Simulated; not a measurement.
# Timings for B32N32O: PBEsol and HSE06

The system is a supercell of composition B32N32O with a charge of −1 per cell. A run at the HSE06 level (65 atoms, 1×1×1 shifted k mesh) finished in 1.8 min, on 7 threads of an Arm Neoverse V2.

Starting cell: 65 atoms, edges of 7.212 Å, angles of 90°, 5.77 Å³ per atom. Relaxation of the atoms, run with an electronic-structure code. Further output: populations. Settings: plane waves to 420 eV with PAW; a 1×1×1 shifted k mesh; spin-polarised; symmetry off. PBEsol took 2.2 min on 7 threads of an Arm Neoverse V2. Result: gap 0.75 eV, net moment 1.00 μB.

Cell: 65 atoms, edges of 7.212 Å, angles of 90°, 5.77 Å³ per atom. Its atoms' positions may differ from those above. Single point with forces, populations and analysis of states, run with an electronic-structure code. Settings: plane waves to 420 eV with PAW; a 1×1×1 shifted k mesh; spin-polarised; symmetry off. HSE06 took 1.8 min on 7 threads of an Arm Neoverse V2. Result: gap 2.36 eV, largest force 0.684 eV/Å, net moment 1.00 μB.

The forces show that the atoms are well away from equilibrium.

The HSE06 run was launched with `dft run in.yaml --threads 7 --pin off --max-ram 13300MiB --runs-dir r --events-out ev --progress --plain`.

Each time is the wall time of a single run on a shared host, where other jobs can slow it. The times of the program are those of a development build of December 2026. With spin, its times can include a search for a lower state. Gaps lie between the cell's highest filled and lowest empty level on the k mesh. The 1×1×1 mesh is coarse, and a denser one would cost more. The results hold for the settings shown, and need not be converged.
